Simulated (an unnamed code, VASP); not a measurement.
What PBE and G₀W₀@PBE cost for Mg2SO

The system is a crystal of composition Mg2SO. A run at the G₀W₀@PBE level (4 atoms, 6×6×2 k mesh) took 76 s in the unnamed code, on one NVIDIA H100 GPU and 2 threads of an AMD EPYC 7R13 (Zen 3).

Cell: 4 atoms, space group P3m1, edges of 3.627, 3.627 and 5.923 Å, angles of 90°, 90° and 120°, 16.87 Å³ per atom. Single points, run with the unnamed code. Settings: no spin polarisation.

Method      Basis                                k mesh   Gap (eV)  Pressure (GPa)  Largest force (eV/Å)  Correlation energy (eV/atom)  Wall time  Hardware                                            Notes
PBE         PAW, 420 eV                          12×12×4  1.60      1.9             0.125                 –                             5.8 s      2 threads, Arm Neoverse V1                          also forces, stress and bands on a path
r²SCAN      PAW, 500 eV                          6×6×4    2.15      0.0             0.003                 –                             4.6 s      2 threads, Arm Neoverse V1                          also forces and stress
HSE06       PAW, 420 eV                          6×6×2    2.66      −0.1            0.039                 –                             21 s       4 threads, Arm Neoverse V1                          also forces, stress, bands on a path and fields on a grid
RPA@PBE     norm-conserving potentials, 1240 eV  6×6×2    –         –               –                     −10.182                       15 min     1 × NVIDIA H100 + 2 threads, AMD EPYC 7R13 (Zen 3)  response to 254 eV, extrapolated
G₀W₀@HSE06  PAW, 420 eV                          6×6×2    3.99      –               –                     –                             89 s       1 × NVIDIA H100 + 2 threads, AMD EPYC 7R13 (Zen 3)  370 empty bands; screening to 180 eV; contour deformation
G₀W₀@PBE    PAW, 420 eV                          6×6×2    3.39      –               –                     –                             76 s       1 × NVIDIA H100 + 2 threads, AMD EPYC 7R13 (Zen 3)  717 empty bands; screening to 260 eV; contour deformation
G₀W₀@PBE0   PAW, 420 eV                          6×6×2    4.20      –               –                     –                             97 s       1 × NVIDIA H100 + 2 threads, AMD EPYC 7R13 (Zen 3)  370 empty bands; screening to 180 eV; contour deformation

No ratio to PBE is drawn for the higher levels, since the runs differ in hardware or settings. The 3.99 eV of G₀W₀@HSE06 is a quasiparticle gap; its starting point has 2.66 eV.

The cell is the same as above. Single points, computed with VASP 6.6.1. Settings: a 6×6×2 k mesh; no spin polarisation. Each run used 1 MPI rank on an Intel Xeon.

Method    Basis                            Gap (eV)  Pressure (GPa)  Largest force (eV/Å)  Notes
PBE       PAW (Mg, O, S), 600 eV           1.58      1.6             0.128                 also forces and stress
r²SCAN    PAW (Mg, O, S), 660 eV           2.13      −0.4            0.009                 also forces, stress and fields on a grid
HSE06     PAW (Mg, O, S), 520 eV           2.64      −0.3            0.020                 also forces, stress and fields on a grid
G₀W₀@PBE  PAW (Mg_GW, O_GW, S_GW), 500 eV  3.38      –               –                     261 bands; screening to 140 eV; PRECFOCK = Fast

The 3.38 eV of G₀W₀@PBE is a quasiparticle gap; its starting point has 1.58 eV.

Starting cell: 4 atoms, space group P3m1, edges of 3.654, 3.654 and 5.976 Å, angles of 90°, 90° and 120°, 17.27 Å³ per atom. Relaxation of cell and atoms, run with VASP 6.6.1. Settings: plane waves to 660 eV with PAW (Mg, O, S); a 12×12×4 k mesh; no spin polarisation. r²SCAN result: relaxed volume 16.77 Å³/atom, gap 2.13 eV.

Each step of the r²SCAN (VASP, relaxation) run was launched with:
    mpirun -np 1 vasp_std > vasp.out

Each time is the wall time of a single run on a shared host, where other jobs can slow it. Other jobs may have used the GPU too. The times of the unnamed code are those of a development build of December 2026. Gaps are read on the k mesh, which can miss the band edges. Results belong to these settings; their convergence is not shown here.
